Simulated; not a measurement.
# What PBE and PBE0 cost for B15N15H34

B15N15H34 has 64 atoms, and is taken here with a charge of +1 and with spin multiplicity 2. A run at the PBE0-D4/def2-SVP level (590 basis functions) needed 13 s, on one NVIDIA H100 GPU and 2 threads of an AMD EPYC 7R13 (Zen 3).

Neighbour distances: B–N 1.54 to 1.60 Å, N–H 1.02 to 1.03 Å, B–H 1.21 to 1.25 Å. Single points, computed with an electronic-structure code. Settings: def2-SVP (590 functions); unrestricted; no search from other starts; density fitting. Hardware for each run: one NVIDIA H100 GPU and 2 threads of an AMD EPYC 7R13 (Zen 3).
- PBE-D4 (started from an earlier run): 12 s; energy −1213.04012 hartree
- PBE0-D4: 13 s; energy −1213.21779 hartree

No ratio is drawn from the two times, since the runs differ in settings.

The PBE0-D4 run was launched with `dft run in.yaml --threads 2 --pin off --events-out ev --progress --plain --max-ram 32768MiB --backend cuda --devices 0, --max-vram 18GiB`.

Each time is the wall time of a single run on a host shared with other jobs, which makes it rough. Other jobs may have used the GPU too. The program was a development build of December 2026, and later builds may differ in speed. The results hold for the settings shown, and need not be converged.
